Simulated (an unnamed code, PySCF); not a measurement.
# How long does CCSD(T) take for C2H10BN3?

C2H10BN3 (SMILES CN(C)B(N)N) has 16 atoms, and is taken here as neutral and with spin multiplicity 1. A run at the CCSD(T)/def2-TZVPP level (326 basis functions) finished in 26 min in the unnamed code, on 4 threads of an Arm Neoverse V1.

Neighbour distances: C–N 1.44 Å, B–N 1.43 Å, N–H 1.00 Å, C–H 1.09 to 1.10 Å. Single points, run with the unnamed code. Each run used 4 threads of an Arm Neoverse V1.

| Method | Basis | Energy (hartree) | Correlation energy (hartree) | HOMO–LUMO gap (eV) | Dipole (D) | Wall time | Notes |
| --- | --- | --- | --- | --- | --- | --- | --- |
| LDA | def2-TZVPP (326 functions) | −269.16504 | – | 4.64 | – | 2.1 s |  |
| BLYP-D4 | def2-TZVPP (326 functions) | −271.46192 | – | 4.54 | – | 3.4 s |  |
| B97M-V | def2-TZVPP (326 functions) | −271.54285 | – | 5.19 | – | 15 s |  |
| r²SCAN-D4 | def2-TZVPP (326 functions) | −271.40039 | – | 5.62 | 0.57 | 7.0 s | also forces |
| BHLYP-D4 | def2-TZVPP (326 functions) | −271.41253 | – | 8.60 | – | 4.7 s |  |
| HSE06-D4 | def2-TZVPP (326 functions) | −271.22609 | – | 6.01 | – | 4.7 s |  |
| PBE0-D4 | def2-TZVPP (326 functions) | −271.24241 | – | 6.77 | – | 4.4 s |  |
| PBE-QIDH | def2-TZVPP (326 functions) | −271.19815 | – | – | – | 10 s | 6 frozen orbitals |
| MP2 | def2-QZVPP (642 functions) | −270.99099 | −1.16630 | – | – | 48 s | 6 frozen orbitals |
| RPA@PBE | def2-TZVPP (326 functions) | −271.53175 | −1.77887 | – | – | 11 s | 6 frozen orbitals |
| CCSD(T) | def2-TZVPP (326 functions) | −270.99567 | −1.18446 | – | – | 26 min | 6 frozen orbitals |

At the same numerical settings on the same kind of machine, PBE-QIDH/def2-TZVPP took about 4.9 times as long as LDA/def2-TZVPP, RPA@PBE/def2-TZVPP about 5.1 times and CCSD(T)/def2-TZVPP about 770 times. No ratio to LDA/def2-TZVPP is drawn for r²SCAN-D4/def2-TZVPP or MP2/def2-QZVPP, since the runs differ in settings.

Another geometry was used too. Neighbour distances: C–N 1.44 Å, B–N 1.42 Å, N–H 1.00 Å, C–H 1.09 to 1.10 Å. NMR calculations with field gradients, computed with PySCF 2.14.0 (with in-house routines). Settings: pcSseg-1 (152 functions); density fitting. Each run used 1 thread of an Arm Neoverse V2.

| Method | Mean C shielding (ppm) | Mean H shielding (ppm) | HOMO–LUMO gap (eV) |
| --- | --- | --- | --- |
| B97-D | 141.5 | 29.76 | 5.08 |
| PBE0 | 147.6 | 29.63 | 7.15 |

The CCSD(T)/def2-TZVPP run was launched with `dft run in.yaml --threads 4 --pin off --events-out ev --progress --plain --max-ram 11315MiB`.

Times are wall-clock times, each measured once on a shared host, where other jobs can slow it. The unnamed code was a development build of December 2026, and later builds may differ in speed. Unless noted, its times include a search for a lower state from other starts. Results belong to these settings; their convergence is not shown here.
